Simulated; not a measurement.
# What r²SCAN and CCSD(T) cost for C2H6BeFSi

C2H6BeFSi (SMILES C[Si+](C)[Be][F]) has 11 atoms, and is taken here with a charge of +1 and with spin multiplicity 1. A run at the CCSD(T)/def2-SVP level (99 basis functions) took 3.6 s, on 2 threads of an Intel Xeon 6975P-C (Granite Rapids). Every run below took under ten seconds.

Neighbour distances: Si–C 1.85 Å, Be–Si 2.22 Å, Be–F 1.36 Å, C–H 1.10 Å. Single points, run with an electronic-structure code. Each one ran with 2 threads of an Intel Xeon 6975P-C (Granite Rapids).
- PBE0 (def2-TZVPD, 233 functions; also forces): 3.6 s; energy −483.45315 hartree, HOMO–LUMO gap 5.51 eV
- MP2 (def2-TZVPP, 238 functions; 8 frozen orbitals): 2.5 s; energy −482.92127 hartree, correlation energy −0.76061 hartree
- CCSD(T) (def2-SVP, 99 functions; 8 frozen orbitals): 3.6 s; energy −482.45924 hartree, correlation energy −0.64011 hartree

No ratio to PBE0/def2-TZVPD is drawn for MP2/def2-TZVPP or CCSD(T)/def2-SVP, since the runs differ in settings.

Another geometry was used too. Neighbour distances: Si–C 1.89 Å, Be–Si 2.21 Å, Be–F 1.35 Å, C–H 1.09 Å. Single point, run with an electronic-structure code. Settings: def2-SVP (99 functions); no search from other starts. r²SCAN-D4 took 0.80 s on 2 threads of an Intel Xeon 6975P-C (Granite Rapids). Result: energy −483.32421 hartree.

The CCSD(T)/def2-SVP run was launched with `dft run input.yaml --threads 2 --pin off --max-ram 4350MiB --events-out events.jsonl --progress --plain --runs-dir runs`.

Each time is the wall time of a single run on a shared host, where other jobs can slow it. The program was a development build of December 2026, and later builds may differ in speed. Unless noted, its times include a search for a lower state from other starts. The results hold for the settings shown, and need not be converged.
